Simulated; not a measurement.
# What PBE and CCSD(T) cost for AlSiH4O

AlSiH4O has 7 atoms, and is taken here as neutral and with spin multiplicity 2. A run at the CCSD(T)/def2-TZVPP level (171 basis functions) finished in 89 s, on 2 threads of an Intel Xeon Platinum 8259CL (Cascade Lake). Every run below took under five minutes.

Neighbour distances include: Al–Si 2.36 Å, Al–O 2.01 Å, Si–H 1.53 Å, Al–H 1.60 Å. Single points, computed with an electronic-structure code. Settings: def2-TZVPP (171 functions); unrestricted. Each one ran with 2 threads of an Intel Xeon Platinum 8259CL (Cascade Lake).
- PBE-D4: 4.9 s; energy −609.17256 hartree
- r²SCAN-D4: 8.5 s; energy −609.44395 hartree
- B3LYP-D4: 8.0 s; energy −609.58909 hartree
- PBE0-D4: 8.5 s; energy −609.22081 hartree
- ωB97M-V: 19 s; energy −609.46115 hartree
- CCSD(T) (11 frozen orbitals): 89 s; energy −608.51847 hartree, correlation energy −0.49080 hartree

No ratio to PBE-D4 is drawn for the higher levels, because of different settings or searches for a lower state.

The CCSD(T) run was launched with `dft run in.yaml --threads 2 --pin off --events-out ev --progress --plain --max-ram 4352MiB`.

Times are wall-clock times, each measured once on a host shared with other jobs, which makes it rough. The program was a development build of December 2026, and later builds may differ in speed. Unless noted, its times include a search for a lower state from other starts. Results belong to these settings; their convergence is not shown here.
